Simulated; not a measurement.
KTe at 2 levels of theory: results, times and hardware

The system is a crystal of composition KTe. A relaxation of cell and atoms at the r²SCAN level (2 atoms, 12×12×12 k mesh) needed 89 s, on 1 thread of an Arm Neoverse V2. Every run below took under five minutes.

Starting cell: 2 atoms, space group Pm-3m, edges of 4.405 Å, angles of 90°, 42.74 Å³ per atom. Relaxations of cell and atoms, run with an electronic-structure code. Settings: a 12×12×12 k mesh; no spin polarisation.

Method  Basis        Relaxed volume (Å³/atom)  Gap (eV)  Wall time  Hardware
PBE     PAW, 420 eV  36.71                     none      34 s       1 thread, Arm Neoverse V1
r²SCAN  PAW, 500 eV  35.85                     none      89 s       1 thread, Arm Neoverse V2

No cost ratio is given, since the runs differ in hardware and settings.

The r²SCAN run was launched with:
    dft run input.yaml --threads 1 --pin off --max-ram 3072MiB --backend cpu --events-out ev --progress --plain --runs-dir out

Times are wall-clock times, each measured once on a shared host, where other jobs can slow it. The times of the program are those of a development build of December 2026. The results hold for the settings shown, and need not be converged.
